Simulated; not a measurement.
Timings for BN2: PBE, CCSD(T) and more

BN2 has 3 atoms, and is taken here with a charge of −1 and with spin multiplicity 1. A run at the CCSD(T)/def2-TZVPPD level (111 basis functions) finished in 1.0 s, on 4 threads of an Arm Neoverse V2, building on an earlier run.

Neighbour distances: N–N 1.26 Å, B–N 1.49 Å. Single points, computed with an electronic-structure code. Settings: no search from other starts. Each one ran with 4 threads of an Arm Neoverse V2.

Method      Basis                        Energy (hartree)  Correlation energy (hartree)  HOMO–LUMO gap (eV)  Wall time  Notes
BLYP-D4     def2-TZVPD (111 functions)   −134.29595        –                             1.55                0.40 s     started from an earlier run
PBE-D4      def2-TZVPD (111 functions)   −134.15964        –                             1.49                0.30 s     started from an earlier run
r²SCAN-D4   def2-TZVPD (111 functions)   −134.23696        –                             1.92                0.80 s     started from an earlier run
HF          6-31G (27 functions)         −133.35640        –                             11.30               0.10 s
B3LYP-D4    6-31G (27 functions)         −134.16504        –                             2.95                0.15 s
r²SCAN0-D4  def2-TZVPD (111 functions)   −134.21457        –                             4.15                0.80 s     started from an earlier run
ωB97M-V     def2-TZVPD (111 functions)   −134.28642        –                             7.02                1.1 s      started from an earlier run
PBE-QIDH    def2-TZVPD (111 functions)   −134.12685        –                             –                   0.60 s     3 frozen orbitals; started from an earlier run
MP2         def2-TZVPD (111 functions)   −134.00795        −0.47955                      –                   0.30 s     3 frozen orbitals; started from an earlier run
RPA@PBE     def2-TZVPD (111 functions)   −134.25285        −0.75118                      –                   0.65 s     3 frozen orbitals; started from an earlier run
CCSD(T)     def2-TZVPPD (111 functions)  −134.04343        −0.51503                      –                   1.0 s      3 frozen orbitals; started from an earlier run

No ratio to PBE-D4/def2-TZVPD is drawn for the higher levels, because of different settings or a start from an earlier run. The highest filled level lies above zero in at least one run, where the extra charge is then held only by the finite basis.

The CCSD(T)/def2-TZVPPD run was launched with:
    dft run in.yaml --threads 4 --pin off --events-out ev --progress --plain --max-ram 3916MiB

Times are wall-clock times, each measured once on a host shared with other jobs, which makes it rough. The program was a development build of December 2026, and later builds may differ in speed. Results belong to these settings; their convergence is not shown here.
